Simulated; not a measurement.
# The cost of calculations on C2H7FOSi

C2H7FOSi has 12 atoms, and is taken here with a charge of +1 and with spin multiplicity 2. A run at the CCSD/def2-SVPD level (166 basis functions) took 45 s, on 4 threads of an AMD EPYC 9R45 (Zen 5).

Neighbour distances include: Si–O 1.66 Å, C–F 1.39 Å, C–O 1.38 Å, C–C 1.50 Å. Single points, computed with an electronic-structure code. Settings: def2-SVPD (166 functions); unrestricted. Each one ran with 4 threads of an AMD EPYC 9R45 (Zen 5).
- r²SCANh-D3(BJ)-ATM (no search from other starts; also forces): 2.0 s; energy −544.18379 hartree
- CCSD (9 frozen orbitals): 45 s; energy −543.23678 hartree, correlation energy −0.80696 hartree

No ratio is drawn from the two times, since the runs differ in settings.

The CCSD run was launched with `dft run in.yaml --threads 4 --pin off --events-out ev --progress --plain --max-ram 10444MiB`.

Each time is the wall time of a single run on a shared host, where other jobs can slow it. The times of the program are those of a development build of December 2026. Unless noted, its times include a search for a lower state from other starts. The results hold for the settings shown, and need not be converged.
